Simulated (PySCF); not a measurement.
# Timings for C7H12BNO: KT2 and PBE0

C7H12BNO (SMILES COC[BH2-][n+]1ccccc1) has 22 atoms, and is taken here as neutral and with spin multiplicity 1. An NMR calculation at the PBE0/pcSseg-1 level (230 basis functions) needed 49 s in PySCF, on 1 thread of an Arm Neoverse V2. Every run below took under five minutes.

Neighbour distances include: C–O 1.39 to 1.42 Å, C–N 1.34 Å, B–N 1.60 Å, C–C 1.39 Å. NMR calculations, run with PySCF 2.14.0 (with in-house routines). Settings: pcSseg-1 (230 functions); density fitting. Each one ran with 1 thread of an Arm Neoverse V2.
- KT2: 65 s; mean C shielding 70.2 ppm, mean H shielding 26.10 ppm, HOMO–LUMO gap 2.70 eV
- PBE0 (continuum solvent, methanol): 49 s; mean C shielding 62.7 ppm, mean H shielding 26.04 ppm, HOMO–LUMO gap 5.46 eV

No ratio is drawn from the two times, since the runs differ in settings.

Times are wall-clock times, each measured once on a shared host, where other jobs can slow it. Results belong to these settings; their convergence is not shown here.
